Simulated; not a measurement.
# What HF and r²SCAN cost for CH3BCl2Ge

CH3BCl2Ge (SMILES C[B]1[Cl+][Ge-]1[Cl]) has 8 atoms, and is taken here as neutral and with spin multiplicity 1. A run at the r²SCAN-D4/def2-SVP level (111 basis functions) needed 1.9 s, on 2 threads of an Intel Xeon Platinum 8259CL (Cascade Lake). Every run below took under ten seconds.

Neighbour distances include: Ge–Cl 2.20 to 2.61 Å, B–Ge 2.13 Å, B–Cl 1.74 Å, B–C 1.57 Å. Single points, computed with an electronic-structure code. Hardware for each run: 2 threads of an Intel Xeon Platinum 8259CL (Cascade Lake).

| Method | Basis | Energy (hartree) | HOMO–LUMO gap (eV) | Wall time | Notes |
| --- | --- | --- | --- | --- | --- |
| r²SCAN-D4 | def2-SVP (111 functions) | −3061.51963 | 2.93 | 1.9 s | no search from other starts |
| HF | STO-3G (49 functions) | −3024.48729 | – | 0.40 s |  |

No ratio is drawn from the two times, since the runs differ in settings.

The r²SCAN-D4/def2-SVP run was launched with `dft run input.yaml --threads 2 --pin off --max-ram 4350MiB --events-out events.jsonl --progress --plain --runs-dir runs`.

Times are wall-clock times, each measured once on a shared host, where other jobs can slow it. The program was a development build of December 2026, and later builds may differ in speed. Unless noted, its times include a search for a lower state from other starts. Results belong to these settings; their convergence is not shown here.
